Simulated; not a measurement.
# How long does CCSD(T) take for CH2P2?

CH2P2 (SMILES C1=PP1) has 5 atoms, and is taken here as neutral and with spin multiplicity 1. A run at the CCSD(T)/def2-TZVPP level (143 basis functions) took 17 s, on 1 thread of an Arm Neoverse V2. Every run below took under a minute.

Neighbour distances: P–P 2.20 Å, C–P 1.66 to 1.81 Å, P–H 1.42 Å, C–H 1.07 Å. Single points, computed with an electronic-structure code. Each one ran with 1 thread of an Intel Xeon at 2.5 GHz (Skylake/Cascade Lake).
- r²SCAN-D4 (def2-SVP, 60 functions; no search from other starts): 2.3 s; energy −721.63566 hartree
- HF (STO-3G, 25 functions): 0.31 s; energy −712.29254 hartree

No ratio is drawn from the two times, since the runs differ in settings.

Another geometry was used too. Neighbour distances: P–P 2.25 Å, C–P 1.65 to 1.83 Å, P–H 1.44 Å, C–H 1.09 Å. Single point, computed with an electronic-structure code. Settings: def2-TZVPP (143 functions). CCSD(T) (11 frozen orbitals) took 17 s on 1 thread of an Arm Neoverse V2. Result: energy −720.98904 hartree, correlation energy −0.51070 hartree.

The CCSD(T)/def2-TZVPP run was launched with `dft run input.yaml --threads 1 --pin off --max-ram 2610MiB --events-out events.jsonl --progress --plain --runs-dir runs`.

Times are wall-clock times, each measured once on a host shared with other jobs, which makes it rough. The program was a development build of December 2026, and later builds may differ in speed. Unless noted, its times include a search for a lower state from other starts. Results belong to these settings; their convergence is not shown here.
